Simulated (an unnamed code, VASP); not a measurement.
# How long does r²SCAN take for RuSb2?

The system is a crystal of composition RuSb2. A relaxation of cell and atoms at the r²SCAN+rVV10 level (3 atoms, 6×6×6 k mesh) needed 6.6 min in VASP, with 1 MPI rank on an AMD EPYC (Zen 5).

Starting cell: 3 atoms, space group Fm-3m, edges of 4.482 Å, angles of 60°, 21.22 Å³ per atom. Relaxation of cell and atoms, run with VASP 6.6.1. Settings: plane waves to 550 eV with PAW (Ru_pv, Sb); a 6×6×6 k mesh; no spin polarisation. r²SCAN+rVV10 took 6.6 min with 1 MPI rank on an AMD EPYC (Zen 5). Result: relaxed volume 21.43 Å³/atom, no gap.

The time of r²SCAN+rVV10 includes a first relaxation with PBE, which took 41 s.

Starting cell: 3 atoms, space group Fm-3m, edges of 4.502 Å, angles of 60°, 21.51 Å³ per atom. Relaxation of cell and atoms, computed with the unnamed code. Settings: plane waves to 420 eV with PAW; a 6×6×6 k mesh; no spin polarisation; PBEsol. Result: relaxed volume 21.22 Å³/atom, no gap.

Each step of the r²SCAN+rVV10 run was launched with `mpirun -np 1 vasp_std > vasp.out`.

Each time is the wall time of a single run on a shared host, where other jobs can slow it. Results belong to these settings; their convergence is not shown here.
